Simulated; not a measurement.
# The cost of calculations on Ga31N33

The system is a supercell of composition Ga31N33. A run at the HSE06 level (64 atoms, 1×1×1 shifted k mesh) took 22 s, on one NVIDIA GB300 GPU and 8 threads of an Arm Neoverse V2.

Cell: 64 atoms, edges of 8.996 Å, angles of 90°, 11.38 Å³ per atom. Single point with forces, populations and analysis of states, run with an electronic-structure code. Settings: plane waves to 420 eV with PAW; a 1×1×1 shifted k mesh; no spin polarisation; symmetry off. HSE06 took 22 s on one NVIDIA GB300 GPU and 8 threads of an Arm Neoverse V2. Result: gap 2.44 eV, largest force 1.796 eV/Å.

The forces show that the atoms are well away from equilibrium.

Starting cell: 64 atoms, edges of 8.996 Å, angles of 90°, 11.38 Å³ per atom. Its atoms' positions may differ from those above. Relaxation of the atoms, run with an electronic-structure code. Further output: populations. Settings: plane waves to 420 eV with PAW; a 1×1×1 shifted k mesh; no spin polarisation; symmetry off. PBEsol took 11 s on one NVIDIA GB300 GPU and 8 threads of an Arm Neoverse V2. Result: gap 1.54 eV.

The HSE06 run was launched with `dft run in.yaml --threads 8 --pin off --max-ram 118750MiB --runs-dir r --events-out ev --progress --plain --backend cuda --devices 0,`.

Times are wall-clock times, each measured once on a shared host, where other jobs can slow it. Other jobs may have used the GPU too. The times of the program are those of a development build of December 2026. Gaps lie between the cell's highest filled and lowest empty level on the k mesh. The 1×1×1 mesh is coarse, and a denser one would cost more. Some runs may not have reached the lowest state. Results belong to these settings; their convergence is not shown here.
